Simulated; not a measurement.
# BGe2HOCl at 2 levels of theory: results, times and hardware

BGe2HOCl has 6 atoms, and is taken here with a charge of +1 and with spin multiplicity 1. A run at the r²SCAN-D4/def2-SVP level (115 basis functions) needed 2.9 s, on 2 threads of an Arm Neoverse V2. Every run below took under ten seconds.

Neighbour distances include: Ge–Cl 2.07 Å, Ge–O 1.96 to 2.12 Å, B–Ge 2.03 Å, B–O 1.35 Å. Single points, run with an electronic-structure code. Hardware for each run: 2 threads of an Arm Neoverse V2.

| Method | Basis | Energy (hartree) | HOMO–LUMO gap (eV) | Wall time | Notes |
| --- | --- | --- | --- | --- | --- |
| r²SCAN-D4 | def2-SVP (115 functions) | −4713.82719 | 2.06 | 2.9 s | no search from other starts |
| HF | STO-3G (56 functions) | −4656.76500 | – | 0.38 s |  |

No ratio is drawn from the two times, since the runs differ in settings.

The r²SCAN-D4/def2-SVP run was launched with `dft run input.yaml --threads 2 --pin off --max-ram 4350MiB --events-out events.jsonl --progress --plain --runs-dir runs`.

Each time is the wall time of a single run on a host shared with other jobs, which makes it rough. The program was a development build of December 2026, and later builds may differ in speed. Unless noted, its times include a search for a lower state from other starts. Results belong to these settings; their convergence is not shown here.
